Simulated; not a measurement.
# C3H4ClFNa: results and run times by method

C3H4ClFNa has 10 atoms, and is taken here with a charge of +1 and with spin multiplicity 1. A run at the r²SCAN-D4/def2-SVP level (109 basis functions) needed 2.7 s, on 2 threads of an Arm Neoverse V1.

Neighbour distances include: C–Cl 1.72 Å, Na–F 1.97 Å, C–F 1.40 Å, C–C 1.33 to 1.49 Å. Single points, computed with an electronic-structure code. Each run used 2 threads of an Arm Neoverse V1.

| Method | Basis | Energy (hartree) | Wall time | Notes |
| --- | --- | --- | --- | --- |
| r²SCAN-D4 | def2-SVP (109 functions) | −838.31294 | 2.7 s | no search from other starts |
| HF | STO-3G (42 functions) | −826.93940 | 0.18 s |  |

No cost ratio is given, since the runs differ in settings.

The r²SCAN-D4/def2-SVP run was launched with `dft run input.yaml --threads 2 --pin off --max-ram 4350MiB --events-out events.jsonl --progress --plain --runs-dir runs`.

Each time is the wall time of a single run on a host shared with other jobs, which makes it rough. The times of the program are those of a development build of December 2026. Unless noted, its times include a search for a lower state from other starts. Results belong to these settings; their convergence is not shown here.
